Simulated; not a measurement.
CH7AlCaGe at 2 levels of theory: results, times and hardware

CH7AlCaGe has 11 atoms, and is taken here as neutral and with spin multiplicity 1. A run at the r²SCAN-D4/def2-SVP level (123 basis functions) needed 3.3 s, on 2 threads of an Arm Neoverse V2.

Neighbour distances include: Ca–Ge 2.87 Å, Al–Ge 2.42 Å, Ca–Al 3.05 Å, Al–C 1.99 Å. Single points, run with an electronic-structure code. Hardware for each run: 2 threads of an Arm Neoverse V2.

Method     Basis                     Energy (hartree)  Wall time  Notes
r²SCAN-D4  def2-SVP (123 functions)  −3038.73642       3.3 s      no search from other starts
HF         STO-3G (52 functions)     −3002.03888       0.26 s

No cost ratio is given, since the runs differ in settings.

The r²SCAN-D4/def2-SVP run was launched with:
    dft run input.yaml --threads 2 --pin off --max-ram 4350MiB --events-out events.jsonl --progress --plain --runs-dir runs

Times are wall-clock times, each measured once on a host shared with other jobs, which makes it rough. The times of the program are those of a development build of December 2026. Unless noted, its times include a search for a lower state from other starts. Results belong to these settings; their convergence is not shown here.
